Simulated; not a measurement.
# Timings for CH5AlFNS: PBE, CCSD(T) and more

CH5AlFNS (SMILES C[S][Al]([NH2])[F]) has 10 atoms, and is taken here as neutral and with spin multiplicity 1. A run at the CCSD(T)/def2-TZVPP level (247 basis functions) finished in 2.1 min, on 4 threads of an Arm Neoverse V2. Every run below took under five minutes.

Neighbour distances include: Al–S 2.16 Å, C–S 1.83 Å, Al–F 1.65 Å, Al–N 1.75 Å. Single points, run with an electronic-structure code. Each one ran with 4 threads of an Arm Neoverse V2.

| Method | Basis | Energy (hartree) | Correlation energy (hartree) | HOMO–LUMO gap (eV) | Dipole (D) | Wall time | Notes |
| --- | --- | --- | --- | --- | --- | --- | --- |
| PBE-D4 | def2-TZVPP (247 functions) | −836.08097 | – | 4.66 | 0.66 | 2.2 s | also forces |
| r²SCAN-D4 | def2-TZVPP (247 functions) | −836.45688 | – | 5.38 | 0.60 | 4.6 s | also forces |
| PBE0-D4 | def2-TZVPP (247 functions) | −836.14641 | – | 6.73 | – | 2.9 s |  |
| ωB97M-V | def2-TZVPP (247 functions) | −836.49811 | – | 10.48 | 0.68 | 10 s | also forces |
| ωB97X-V | def2-TZVPP (247 functions) | −836.43916 | – | 10.99 | – | 7.0 s |  |
| B2PLYP | def2-TZVPP (247 functions) | −836.23009 | – | – | – | 4.9 s | 13 frozen orbitals |
| MP2 | def2-QZVPP (461 functions) | −835.38413 | −0.96422 | – | – | 17 s | 13 frozen orbitals |
| CCSD(T) | def2-TZVPP (247 functions) | −835.35393 | −0.96235 | – | – | 2.1 min | 13 frozen orbitals |

With matching settings and hardware, r²SCAN-D4/def2-TZVPP took about 2.0 times as long as PBE-D4/def2-TZVPP, and ωB97M-V/def2-TZVPP about 4.4 times. No ratio to PBE-D4/def2-TZVPP is drawn for the other higher levels, since the runs differ in settings.

The CCSD(T)/def2-TZVPP run was launched with `dft run in.yaml --threads 4 --pin off --events-out ev --progress --plain --max-ram 10444MiB`.

Times are wall-clock times, each measured once on a host shared with other jobs, which makes it rough. The program was a development build of December 2026, and later builds may differ in speed. Unless noted, its times include a search for a lower state from other starts. The results hold for the settings shown, and need not be converged.
